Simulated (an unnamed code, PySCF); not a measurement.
GaSiH3OCl2 at 12 levels of theory: results, times and hardware

GaSiH3OCl2 (SMILES [SiH3][O][Ga]([Cl])[Cl]) has 8 atoms, and is taken here as neutral and with spin multiplicity 1. A run at the CCSD(T)/def2-TZVPP level (247 basis functions) took 3.6 min in the unnamed code, on 4 threads of an Arm Neoverse V1.

Neighbour distances: Ga–Cl 2.11 to 2.12 Å, Ga–O 1.75 Å, Si–O 1.64 Å, Si–H 1.48 to 1.49 Å. Single points, computed with the unnamed code. Hardware for each run: 4 threads of an Arm Neoverse V1.

Method     Basis                       Energy (hartree)  Correlation energy (hartree)  HOMO–LUMO gap (eV)  Dipole (D)  Wall time  Notes
LDA        def2-TZVPP (247 functions)  −3204.30935       –                             4.71                –           1.6 s
BLYP-D4    def2-TZVPP (247 functions)  −3212.08752       –                             4.88                –           2.6 s
B97M-V     def2-TZVPP (247 functions)  −3211.32358       –                             5.53                –           11 s
r²SCAN-D4  def2-TZVPP (247 functions)  −3211.89763       –                             5.58                0.56        6.5 s      also forces
HSE06-D4   def2-TZVPP (247 functions)  −3211.24744       –                             6.53                –           4.7 s
LC-ωPBE    def2-TZVPP (247 functions)  −3211.38956       –                             12.42               –           3.4 s
PBE0-D4    def2-TZVPP (247 functions)  −3211.27346       –                             7.31                –           4.5 s
PBE-QIDH   def2-TZVPP (247 functions)  −3210.67645       –                             –                   –           7.0 s      25 frozen orbitals
MP2        def2-QZVPP (446 functions)  −3209.40560       −1.26149                      –                   –           24 s       25 frozen orbitals
RPA@PBE    def2-TZVPP (247 functions)  −3209.51301       −1.53410                      –                   –           6.0 s      25 frozen orbitals
CCSD(T)    def2-TZVPP (247 functions)  −3209.09551       −1.03015                      –                   –           3.6 min    25 frozen orbitals

With matching settings and hardware, PBE-QIDH/def2-TZVPP took about 4.5 times as long as LDA/def2-TZVPP, RPA@PBE/def2-TZVPP about 3.9 times and CCSD(T)/def2-TZVPP about 140 times. No ratio to LDA/def2-TZVPP is drawn for r²SCAN-D4/def2-TZVPP or MP2/def2-QZVPP, since the runs differ in settings.

Neighbour distances: Ga–Cl 2.11 to 2.12 Å, Ga–O 1.75 Å, Si–O 1.64 Å, Si–H 1.48 to 1.49 Å. Single points, run with PySCF 2.14.0. Settings: density fitting. Each one ran with 2 threads of an Intel Xeon 6975P-C (Granite Rapids).

Method     Basis                       Energy (hartree)  Correlation energy (hartree)  HOMO–LUMO gap (eV)  Dipole (D)  Notes
PBE-D4     def2-TZVPP (247 functions)  −3211.12810       –                             4.93                0.52
r²SCAN-D4  def2-TZVPP (247 functions)  −3211.89780       –                             5.58                0.56
PBE0-D4    def2-TZVPP (247 functions)  −3211.27353       –                             7.31                0.57
PBE-QIDH   def2-TZVPP (247 functions)  −3210.67632       –                             –                   –           25 frozen orbitals
MP2        def2-TZVPP (247 functions)  −3209.01246       −0.94738                      –                   –           25 frozen orbitals
CCSD(T)    def2-TZVP (208 functions)   −3209.08122       −1.01673                      –                   –           25 frozen orbitals

The CCSD(T)/def2-TZVPP run was launched with:
    dft run in.yaml --threads 4 --pin off --events-out ev --progress --plain --max-ram 10444MiB

Times are wall-clock times, each measured once on a shared host, where other jobs can slow it. The unnamed code was a development build of December 2026, and later builds may differ in speed. Unless noted, its times include a search for a lower state from other starts. The results hold for the settings shown, and need not be converged.
